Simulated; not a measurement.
# How long does CCSD(T) take for Li4S?

Li4S has 5 atoms, and is taken here as neutral and with spin multiplicity 5, which need not be its ground state. A run at the CCSD(T)/def2-TZVPP level (118 basis functions) needed 13 s, on 4 threads of an Arm Neoverse V2, building on an earlier run. Every run below took under a minute.

Neighbour distances: Li–S 2.37 to 2.49 Å, Li–Li 2.96 to 3.05 Å. Single points, computed with an electronic-structure code. Settings: unrestricted; started from an earlier run. Hardware for each run: 4 threads of an Arm Neoverse V2.

| Method | Basis | Energy (hartree) | Correlation energy (hartree) | Wall time | Notes |
| --- | --- | --- | --- | --- | --- |
| LDA | def2-TZVP (93 functions) | −426.31371 | – | 0.45 s | no search from other starts |
| PBE-D4 | def2-TZVP (93 functions) | −427.98233 | – | 0.95 s | no search from other starts |
| r²SCAN-D4 | def2-TZVP (93 functions) | −428.20014 | – | 2.5 s | no search from other starts |
| BHLYP-D4 | def2-TZVP (93 functions) | −428.24091 | – | 2.0 s | no search from other starts |
| PBE0-D4 | def2-TZVP (93 functions) | −428.03443 | – | 2.4 s |  |
| r²SCAN0-D4 | def2-TZVP (93 functions) | −428.19582 | – | 4.2 s | no search from other starts |
| PBE-QIDH | def2-TZVP (93 functions) | −427.95564 | – | 1.8 s | 5 frozen orbitals; no search from other starts |
| MP2 | def2-TZVP (93 functions) | −427.64494 | −0.27922 | 0.40 s | 5 frozen orbitals; no search from other starts |
| RPA@PBE | def2-TZVP (93 functions) | −427.92711 | −0.58642 | 1.3 s | 5 frozen orbitals; no search from other starts |
| CCSD(T) | def2-TZVPP (118 functions) | −427.70570 | −0.33631 | 13 s | 5 frozen orbitals; no search from other starts |

No ratio to PBE-D4/def2-TZVP is drawn for the higher levels, because of different settings or a start from an earlier run.

The CCSD(T)/def2-TZVPP run was launched with `dft run in.yaml --threads 4 --pin off --events-out ev --progress --plain --max-ram 3916MiB`.

Times are wall-clock times, each measured once on a shared host, where other jobs can slow it. The times of the program are those of a development build of December 2026. Unless noted, its times include a search for a lower state from other starts. Results belong to these settings; their convergence is not shown here.
